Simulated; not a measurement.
How long does PBE0 take for Si11?

Si11 has 11 atoms, and is taken here with a charge of −1 and with spin multiplicity 2. A run at the PBE0-D4/def2-SVP level (198 basis functions) took 28 s, on 4 threads of an Arm Neoverse V2, building on an earlier run.

Neighbour distances: Si–Si 2.21 to 2.52 Å. Single points, computed with an electronic-structure code. Settings: def2-SVP (198 functions); unrestricted; no search from other starts; started from an earlier run. Each run used 4 threads of an Arm Neoverse V2.

Method     Energy (hartree)  Wall time  Notes
PBE-D4     −3181.90378       10 s       also forces
r²SCAN-D4  −3183.17676       29 s
PBE0-D4    −3182.14753       28 s

No ratio to PBE-D4 is drawn for r²SCAN-D4 or PBE0-D4, since the runs differ in settings.

The PBE0-D4 run was launched with:
    dft run in.yaml --threads 4 --pin off --events-out ev --progress --plain --max-ram 6963MiB

Each time is the wall time of a single run on a host shared with other jobs, which makes it rough. The times of the program are those of a development build of December 2026. Results belong to these settings; their convergence is not shown here.
